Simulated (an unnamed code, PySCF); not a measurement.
# C4H5F: results and run times by method

C4H5F (SMILES CC#CCF) has 10 atoms, and is taken here as neutral and with spin multiplicity 1.

Neighbour distances: C–F 1.38 Å, C–C 1.20 to 1.45 Å, C–H 1.09 Å. Single points, run with PySCF 2.14.0.

| Method | Basis | Energy (hartree) | Correlation energy (hartree) | HOMO–LUMO gap (eV) | Dipole (D) | Wall time | Hardware | Notes |
| --- | --- | --- | --- | --- | --- | --- | --- | --- |
| PBE | 6-311G** (120 functions) | −254.96400 | – | 5.84 | 2.14 | 52 s | 1 thread, Intel Xeon at 2.7 GHz | also forces |
| HF | def2-SVP (95 functions) | −253.55921 | – | 15.07 | 2.49 | 7.2 s | 1 thread, Intel Xeon at 2.7 GHz | also forces |
| B3LYP | 6-31G* (85 functions) | −255.19798 | – | 7.77 | 2.10 | 31 s | 1 thread, Intel Xeon at 2.7 GHz | Cartesian functions; also forces |
| PBE0 | def2-SVP (95 functions) | −254.72428 | – | 8.21 | 2.23 | 35 s | 1 thread, Intel Xeon at 2.7 GHz | also forces |
| MP2 | def2-SVP (95 functions) | −254.26857 | −0.70936 | – | – | 17 s | 1 thread, Intel Xeon at 2.7 GHz | 5 frozen orbitals; also forces |
| MP2 | aug-cc-pVDZ (160 functions) | −254.53119 | −0.74807 | – | – | 77 s | 1 thread, Intel Xeon Platinum 8488C (Sapphire Rapids) | 5 frozen orbitals |

At the same numerical settings on the same kind of machine, MP2/def2-SVP took about 0.49 times as long as PBE0/def2-SVP. A ratio under one can come from fewer iterations or a quieter host. No ratio to PBE0/def2-SVP is drawn for MP2/aug-cc-pVDZ, since the runs differ in hardware and settings.

Another geometry was used too. Neighbour distances: C–F 1.38 Å, C–C 1.22 to 1.46 Å, C–H 1.10 to 1.11 Å. Single points, run with the unnamed code. Each one ran with 2 threads of an AMD EPYC (Zen 3).

| Method | Basis | Energy (hartree) | Correlation energy (hartree) | Notes |
| --- | --- | --- | --- | --- |
| MP2 | def2-TZVPP (225 functions) | −254.74581 | −0.89117 | 5 frozen orbitals |
| CCSD(T) | def2-SVP (95 functions) | −254.33248 | −0.77495 | 5 frozen orbitals |

Another geometry was used too. Neighbour distances: C–F 1.37 Å, C–C 1.21 to 1.46 Å, C–H 1.10 Å. NMR calculations, run with PySCF 2.14.0 (with in-house routines). Settings: pcSseg-2 (250 functions); density fitting. Each run used 1 thread of an Arm Neoverse N1.

| Method | Mean C shielding (ppm) | Mean H shielding (ppm) | HOMO–LUMO gap (eV) | Wall time |
| --- | --- | --- | --- | --- |
| PBE | 115.2 | 27.94 | 5.63 | 46 s |
| B3LYP | 115.9 | 28.21 | 7.38 | 38 s |

On like hardware and at like settings, B3LYP took about 0.81 times as long as PBE. A ratio under one can come from fewer iterations or a quieter host.

The MP2/def2-TZVPP run was launched with `dft run input.yaml --threads 2 --pin off --max-ram 5220MiB --events-out events.jsonl --progress --plain --runs-dir runs`.

Each time is the wall time of a single run on a host shared with other jobs, which makes it rough. The unnamed code was a development build of December 2026. Results belong to these settings; their convergence is not shown here.
